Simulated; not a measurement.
# Timings for C4H5F3S2: r²SCAN, CCSD(T) and more

C4H5F3S2 (SMILES FC(F)(F)C1CSCS1) has 14 atoms, and is taken here as neutral and with spin multiplicity 1. A run at the CCSD(T)/def2-SVP level (159 basis functions) finished in 64 s, on 4 threads of an Arm Neoverse V1. Every run below took under five minutes.

Neighbour distances: C–S 1.82 to 1.84 Å, C–F 1.34 to 1.35 Å, C–C 1.52 to 1.53 Å, C–H 1.10 Å. Single points, computed with an electronic-structure code. Each run used 4 threads of an Arm Neoverse V1.
- MP2 (def2-TZVPP, 371 functions; 17 frozen orbitals): 14 s; energy −1249.73094 hartree, correlation energy −1.75173 hartree
- CCSD(T) (def2-SVP, 159 functions; 17 frozen orbitals): 64 s; energy −1248.60828 hartree, correlation energy −1.45453 hartree

No ratio is drawn from the two times, since the runs differ in settings.

Another geometry was used too. Neighbour distances: C–S 1.81 to 1.84 Å, C–F 1.34 to 1.35 Å, C–C 1.52 to 1.53 Å, C–H 1.09 Å. Single point, run with an electronic-structure code. Settings: def2-SVP (159 functions); no search from other starts. r²SCAN-D4 took 2.5 s on 4 threads of an Arm Neoverse V1. Result: energy −1250.50141 hartree.

The CCSD(T)/def2-SVP run was launched with `dft run input.yaml --threads 4 --pin off --max-ram 7830MiB --events-out events.jsonl --progress --plain --runs-dir runs`.

Each time is the wall time of a single run on a shared host, where other jobs can slow it. The program was a development build of December 2026, and later builds may differ in speed. Unless noted, its times include a search for a lower state from other starts. The results hold for the settings shown, and need not be converged.
